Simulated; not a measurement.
# How long does PBE0 take for Sn5H2?

Sn5H2 has 7 atoms, and is taken here with a charge of −1 and with spin multiplicity 2. A run at the PBE0-D4/def2-TZVPD level (298 basis functions) took 31 s, on 4 threads of an Arm Neoverse V2. Every run below took under a minute.

Neighbour distances: Sn–Sn 2.81 to 3.34 Å, Sn–H 1.94 to 2.05 Å. Single points, computed with an electronic-structure code. Settings: def2-TZVPD (298 functions); unrestricted; no search from other starts; core potential. Each run used 4 threads of an Arm Neoverse V2.
- PBE-D4 (started from an earlier run): 12 s; energy −1072.94463 hartree
- PBE0-D4: 31 s; energy −1072.97070 hartree

No ratio is drawn from the two times, since the runs differ in settings. The highest filled level lies above zero in at least one run, where the extra charge is then held only by the finite basis.

The PBE0-D4 run was launched with `dft run in.yaml --threads 4 --pin off --events-out ev --progress --plain --max-ram 4787MiB`.

Times are wall-clock times, each measured once on a shared host, where other jobs can slow it. The times of the program are those of a development build of December 2026. Results belong to these settings; their convergence is not shown here.
